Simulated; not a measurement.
# AlAs at 15 levels of theory: results, times and hardware

AlAs has 2 atoms, and is taken here with a charge of +1 and with spin multiplicity 4, which need not be its ground state. A run at the full CI/cc-pVDZ level (45 basis functions) finished in 7.3 min, on 1 thread of an Intel Xeon at 2.5 GHz. Every run below took under ten minutes.

Neighbour distances: Al–As 2.58 Å. The geometry need not be a minimum. Single points, computed with an electronic-structure code.

| Method | Basis | Energy (hartree) | Correlation energy (hartree) | Wall time | Hardware | Notes |
| --- | --- | --- | --- | --- | --- | --- |
| PBE | cc-pVDZ (45 functions) | −2477.47811 | – | 3.5 s | 1 thread, Intel Xeon at 2.5 GHz | unrestricted |
| B97M-V | cc-pVDZ (45 functions) | −2477.47159 | – | 9.6 s | 1 thread, Intel Xeon at 2.5 GHz | unrestricted |
| r²SCAN | cc-pVDZ (45 functions) | −2477.90611 | – | 7.0 s | 1 thread, Intel Xeon at 2.5 GHz | unrestricted; also forces |
| HF | cc-pVDZ (45 functions) | −2475.83844 | – | 2.8 s | 1 thread, Intel Xeon at 2.5 GHz | unrestricted |
| B3LYP | cc-pVDZ (45 functions) | −2478.01009 | – | 3.9 s | 1 thread, Intel Xeon at 2.5 GHz | unrestricted |
| r²SCAN0 | cc-pVDZ (45 functions) | −2477.89326 | – | 7.0 s | 1 thread, Intel Xeon at 2.5 GHz | unrestricted |
| ωB97M-V | cc-pVDZ (45 functions) | −2477.81994 | – | 12 s | 1 thread, Intel Xeon at 2.5 GHz | unrestricted; also forces |
| B2PLYP | cc-pVDZ (45 functions) | −2477.41836 | – | 4.2 s | 1 thread, Intel Xeon at 2.5 GHz | 19 frozen orbitals; unrestricted |
| MP2 | 6-31G (42 functions) | −2475.54267 | −0.04604 | 1.1 s | 1 thread, Arm Neoverse V2 | 19 frozen orbitals; restricted open-shell; also forces |
| RPA@PBE | cc-pVDZ (45 functions) | −2476.01273 | −0.19536 | 4.5 s | 1 thread, Intel Xeon at 2.5 GHz | 19 frozen orbitals; unrestricted |
| FIC-NEVPT4(SD)(3,7) | cc-pVDZ (45 functions) | −2475.95059 | – | 2.9 s | 1 thread, Arm Neoverse V2 | frozen core; restricted open-shell |
| CCSD(T) | cc-pVDZ (45 functions) | −2475.95640 | −0.11796 | 11 s | 1 thread, Intel Xeon at 2.5 GHz | 19 frozen orbitals; unrestricted; also forces |
| CCSD(T) | cc-pVTZ (77 functions) | −2476.05757 | −0.14100 | 10 s | 1 thread, Arm Neoverse V2 | 19 frozen orbitals; unrestricted; also forces |
| CCSDT | cc-pVDZ (45 functions) | −2475.97279 | −0.13435 | 9.0 s | 1 thread, Arm Neoverse V2 | 14 frozen orbitals; unrestricted |
| CCSDT(Q) | cc-pVDZ (45 functions) | −2475.95746 | −0.11902 | 19 s | 1 thread, Intel Xeon at 2.5 GHz | 19 frozen orbitals; unrestricted |
| full CI | cc-pVDZ (45 functions) | −2475.95701 | – | 7.3 min | 1 thread, Intel Xeon at 2.5 GHz | 19 frozen orbitals; restricted open-shell |

No ratio to PBE/cc-pVDZ is drawn for the higher levels, because of different hardware or settings or searches for a lower state. CCSDT(Q)/cc-pVDZ lies 1.06 millihartree below CCSD(T)/cc-pVDZ.

The full CI/cc-pVDZ run was launched with `dft run in.yaml --threads 1 --pin off --events-out ev --progress --plain --max-ram 2393MiB`.

Each time is the wall time of a single run on a host shared with other jobs, which makes it rough. The times of the program are those of a development build of December 2026. Unless noted, its times include a search for a lower state from other starts. Results belong to these settings; their convergence is not shown here.
